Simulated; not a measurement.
WGa31As32: results and run times by method

The system is a supercell of composition WGa31As32 with a charge of +2 per cell. A run at the HSE06 level (64 atoms, 1×1×1 shifted k mesh) took 1.9 min, on one NVIDIA GB200 GPU and 8 threads of an Arm Neoverse V2. Every run below took under five minutes.

Cell: 64 atoms, edges of 11.320 Å, angles of 90°, 22.67 Å³ per atom. Single point with forces, populations and analysis of states, run with an electronic-structure code. Settings: plane waves to 420 eV with PAW; a 1×1×1 shifted k mesh; spin-polarised; symmetry off. HSE06 took 1.9 min on one NVIDIA GB200 GPU and 8 threads of an Arm Neoverse V2. Result: largest force 0.263 eV/Å.

At one k point in this cell, the results of HSE06 may be off.

Starting cell: 64 atoms, edges of 11.320 Å, angles of 90°, 22.67 Å³ per atom. Its atoms' positions may differ from those above. Relaxation of the atoms, computed with an electronic-structure code. Further output: populations. Settings: plane waves to 420 eV with PAW; a 1×1×1 shifted k mesh; spin-polarised; symmetry off. PBEsol took 14 s on one NVIDIA GB200 GPU and 8 threads of an Arm Neoverse V2. Result: gap 0.03 eV, net moment 1.00 μB.

The HSE06 run was launched with:
    dft run in.yaml --threads 8 --pin off --max-ram 118750MiB --runs-dir r --events-out ev --progress --plain --backend cuda --devices 0, --max-vram 170GiB

Each time is the wall time of a single run on a shared host, where other jobs can slow it. Other jobs may have used the GPU too. The times of the program are those of a development build of December 2026. With spin, its times can include a search for a lower state. Gaps lie between the cell's highest filled and lowest empty level on the k mesh. Results belong to these settings; their convergence is not shown here.
